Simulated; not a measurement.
# C2H4Be: results and run times by method

C2H4Be has 7 atoms, and is taken here as neutral and with spin multiplicity 1. A run at the CCSD(T)/def2-TZVPP level (137 basis functions) finished in 16 s, on 1 thread of an Arm Neoverse V1. Every run below took under a minute.

Neighbour distances: C–C 1.22 Å, Be–C 1.92 Å, C–H 1.07 Å, Be–H 1.35 Å. Single points, computed with an electronic-structure code. Each run used 1 thread of an Arm Neoverse V1.

| Method | Basis | Energy (hartree) | Correlation energy (hartree) | HOMO–LUMO gap (eV) | Dipole (D) | Wall time | Notes |
| --- | --- | --- | --- | --- | --- | --- | --- |
| PBE0 | def2-TZVPD (132 functions) | −93.15062 | – | 7.12 | 3.56 | 6.0 s | also forces |
| CCSD(T) | def2-TZVPP (137 functions) | −93.07449 | −0.45716 | – | – | 16 s | 2 frozen orbitals |

No ratio is drawn from the two times, since the runs differ in settings.

Another geometry was used too. Neighbour distances: C–C 1.20 Å, Be–C 2.11 Å, C–H 1.05 Å, Be–H 1.30 Å. Single point, run with an electronic-structure code. Settings: def2-SVP (57 functions); no search from other starts. r²SCAN-D4 took 1.1 s on 1 thread of an Arm Neoverse V1. Result: energy −93.10335 hartree.

The CCSD(T)/def2-TZVPP run was launched with `dft run input.yaml --threads 1 --pin off --max-ram 2610MiB --events-out events.jsonl --progress --plain --runs-dir runs`.

Each time is the wall time of a single run on a host shared with other jobs, which makes it rough. The times of the program are those of a development build of December 2026. Unless noted, its times include a search for a lower state from other starts. The results hold for the settings shown, and need not be converged.
